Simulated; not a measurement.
Timings for ZrTi3: PBE and r²SCAN

The system is a crystal of composition ZrTi3. A run at the r²SCAN level (8 atoms, 6×6×8 k mesh) needed 3.6 min, on 2 threads of an Arm Neoverse N1.

Cell: 8 atoms, space group P6_3/mmc, edges of 6.057, 6.057 and 4.754 Å, angles of 90°, 90° and 120°, 18.88 Å³ per atom. Single points with forces, stress and fields on a grid, computed with an electronic-structure code. Settings: a 6×6×8 k mesh; no spin polarisation.

Method  Basis        Gap (eV)  Pressure (GPa)  Largest force (eV/Å)  Wall time  Hardware                    Notes
PBE     PAW, 420 eV  none      0.2             0.014                 24 s       1 thread, Arm Neoverse V2   also populations
r²SCAN  PAW, 500 eV  none      −0.1            0.008                 3.6 min    2 threads, Arm Neoverse N1  also Bader charges

No cost ratio is given, since the runs differ in hardware and settings.

The r²SCAN run was launched with:
    dft run input.yaml --threads 2 --pin off --max-ram 4096MiB --backend cpu --events-out ev --progress --plain --runs-dir out

Times are wall-clock times, each measured once on a host shared with other jobs, which makes it rough. The times of the program are those of a development build of December 2026. The results hold for the settings shown, and need not be converged.
